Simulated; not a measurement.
Timings for NiSi48C47: r²SCAN and HSE06

The system is a supercell of composition NiSi48C47 with a charge of −1 per cell. A run at the HSE06 level (96 atoms, 1×1×1 shifted k mesh) took 35 s, on one NVIDIA GB200 GPU and 8 threads of an Arm Neoverse V2.

Cell: 96 atoms, edges of 9.234, 10.663 and 10.076 Å, angles of 90°, 10.33 Å³ per atom. Single points with forces, populations and analysis of states, run with an electronic-structure code. Settings: a 1×1×1 shifted k mesh; spin-polarised; symmetry off. Each one ran with one NVIDIA GB200 GPU and 8 threads of an Arm Neoverse V2.

Method  Basis        Gap (eV)  Largest force (eV/Å)  Net moment (μB)  Wall time
r²SCAN  PAW, 500 eV  0.62      0.395                 1.00             6.4 s
HSE06   PAW, 420 eV  –         0.383                 –                35 s

No ratio is drawn from the two times, since the runs differ in settings. At one k point in this cell, the results of HSE06 may be off.

The HSE06 run was launched with:
    dft run in.yaml --threads 8 --pin off --max-ram 118750MiB --runs-dir r --events-out ev --progress --plain --backend cuda --devices 0, --max-vram 170GiB

Each time is the wall time of a single run on a shared host, where other jobs can slow it. Other jobs may have used the GPU too. The times of the program are those of a development build of December 2026. With spin, its times can include a search for a lower state. Gaps lie between the cell's highest filled and lowest empty level on the k mesh. The results hold for the settings shown, and need not be converged.
